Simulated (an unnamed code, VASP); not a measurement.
In4PN3: results and run times by method

The system is a crystal of composition In4PN3. A run at the HSE06 level (8 atoms, 4×4×2 k mesh) finished in 54 s in the unnamed code, on 4 threads of an Intel Xeon 6975P-C (Granite Rapids).

Cell: 8 atoms, space group P-4m2, edges of 3.717, 3.717 and 10.294 Å, angles of 90°, 17.78 Å³ per atom. Single points with forces, stress and bands on a path, run with the unnamed code. Settings: no spin polarisation. Each run used 4 threads of an Intel Xeon 6975P-C (Granite Rapids).

Method  Basis        k mesh  Gap (eV)  Pressure (GPa)  Largest force (eV/Å)  Wall time  Notes
PBE     PAW, 420 eV  8×8×4   none      3.1             0.034                 7.4 s
r²SCAN  PAW, 500 eV  8×8×4   none      0.0             0.020                 9.9 s
HSE06   PAW, 420 eV  4×4×2   none      −0.8            0.137                 54 s       also fields on a grid

No ratio to PBE is drawn for r²SCAN or HSE06, since the runs differ in settings.

The cell is the same as above. Single points with forces and stress, run with VASP 6.6.1. Settings: no spin polarisation.

Method  Basis                     k mesh  Gap (eV)  Pressure (GPa)  Largest force (eV/Å)
PBE     PAW (In_d, N, P), 600 eV  8×8×4   none      3.2             0.063
r²SCAN  PAW (In_d, N, P), 660 eV  6×6×2   none      0.3             0.060
HSE06   PAW (In_d, N, P), 520 eV  4×4×2   none      −0.7            0.093

Starting cell: 8 atoms, space group P-4m2, edges of 3.745, 3.745 and 10.444 Å, angles of 90°, 18.31 Å³ per atom. Relaxation of cell and atoms, run with the unnamed code. Further output: fields on a grid. Settings: plane waves to 500 eV with PAW; a 6×6×2 k mesh; no spin polarisation. r²SCAN took 23 s on 4 threads of an Intel Xeon 6975P-C (Granite Rapids). Result: relaxed volume 17.78 Å³/atom, no gap.

The HSE06 (unnamed code) run was launched with:
    dft run input.yaml --threads 4 --pin off --max-ram 6451MiB --backend cpu --events-out ev --progress --plain --runs-dir out

Each time is the wall time of a single run on a host shared with other jobs, which makes it rough. The times of the unnamed code are those of a development build of December 2026. The results hold for the settings shown, and need not be converged.
